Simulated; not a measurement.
# What LDA and r²SCAN cost for Cs2MnTe2

The system is a periodic cell of composition Cs2MnTe2. A run at the r²SCAN level (10 atoms, 4×4×4 k mesh) finished in 18 min, on 2 threads of an Arm Neoverse N1.

Cell: 10 atoms, edges of 7.269, 7.995 and 9.390 Å, angles of 115.1°, 112.4° and 90.1°, 44.79 Å³ per atom. Single points with forces, populations and fields on a grid, run with an electronic-structure code. Settings: plane waves to 500 eV with PAW; a 4×4×4 k mesh; spin-polarised. Each one ran with 2 threads of an Arm Neoverse N1.

| Method | Gap (eV) | Pressure (GPa) | Largest force (eV/Å) | Wall time | Notes |
| --- | --- | --- | --- | --- | --- |
| LDA | 1.62 | – | 0.578 | 12 min | started from an earlier run; also DOS |
| r²SCAN | 2.56 | −0.3 | 0.102 | 18 min | also stress and Bader charges |

No ratio is drawn from the two times, since the runs differ in settings. The gap is 0.94 eV wider with r²SCAN than with LDA.

The r²SCAN run was launched with `dft run input.yaml --threads 2 --pin off --max-ram 4096MiB --backend cpu --events-out ev --progress --plain --runs-dir out`.

Times are wall-clock times, each measured once on a host shared with other jobs, which makes it rough. The times of the program are those of a development build of December 2026. With spin, its times can include a search for a lower state. Gaps are read on the k mesh, which can miss the band edges. Results belong to these settings; their convergence is not shown here.
